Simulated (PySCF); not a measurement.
# Timings for C6H12BBrFN: B97-D and PBE0

C6H12BBrFN (SMILES C=C1CC(F)C1N.CBBr) has 22 atoms, and is taken here as neutral and with spin multiplicity 1. An NMR calculation at the PBE0/pcSseg-1 level (254 basis functions) finished in 2.2 min in PySCF, on 1 thread of an Intel Xeon Platinum 8259CL (Cascade Lake).

Neighbour distances include: B–Br 1.87 Å, C–F 1.37 Å, C–N 1.44 Å, C–C 1.32 to 1.54 Å. No bond of normal length joins C5H8FN and CH4BBr, which come within 2.34 Å. NMR calculations, run with PySCF 2.14.0 (with in-house routines). Settings: pcSseg-1 (254 functions); density fitting. Each one ran with 1 thread of an Intel Xeon Platinum 8259CL (Cascade Lake).
- B97-D: 2.7 min; mean C shielding 101.4 ppm, mean H shielding 28.20 ppm, HOMO–LUMO gap 3.69 eV
- PBE0 (also field gradients): 2.2 min; mean C shielding 105.4 ppm, mean H shielding 28.05 ppm, HOMO–LUMO gap 5.86 eV

No ratio is drawn from the two times, since the runs differ in settings.

Each time is the wall time of a single run on a host shared with other jobs, which makes it rough. The results hold for the settings shown, and need not be converged.
